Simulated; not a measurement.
# Timings for Si95C96P: PBEsol and HSE06

The system is a supercell of composition Si95C96P. A run at the HSE06 level (192 atoms, 1×1×1 shifted k mesh) finished in 2.9 min, on one NVIDIA GB200 GPU and 8 threads of an Arm Neoverse V2. Every run below took under five minutes.

Cell: 192 atoms, edges of 12.312, 15.994 and 10.076 Å, angles of 90°, 10.33 Å³ per atom. Single point with forces, populations and analysis of states, run with an electronic-structure code. Settings: plane waves to 420 eV with PAW; a 1×1×1 shifted k mesh; spin-polarised; symmetry off. HSE06 took 2.9 min on one NVIDIA GB200 GPU and 8 threads of an Arm Neoverse V2. Result: largest force 0.043 eV/Å.

At one k point in this cell, the results of HSE06 may be off.

Starting cell: 192 atoms, edges of 12.312, 15.994 and 10.076 Å, angles of 90°, 10.33 Å³ per atom. Its atoms' positions may differ from those above. Relaxation of the atoms, run with an electronic-structure code. Further output: populations. Settings: plane waves to 420 eV with PAW; a 1×1×1 shifted k mesh; spin-polarised; symmetry off. PBEsol took 10 s on one NVIDIA GB200 GPU and 8 threads of an Arm Neoverse V2. Result: gap 0.02 eV, net moment 0.51 μB.

The HSE06 run was launched with `dft run in.yaml --threads 8 --pin off --max-ram 118750MiB --runs-dir r --events-out ev --progress --plain --backend cuda --devices 0, --max-vram 170GiB`.

Times are wall-clock times, each measured once on a host shared with other jobs, which makes it rough. Other jobs may have used the GPU too. The program was a development build of December 2026, and later builds may differ in speed. With spin, its times can include a search for a lower state. Gaps lie between the cell's highest filled and lowest empty level on the k mesh. The results hold for the settings shown, and need not be converged.
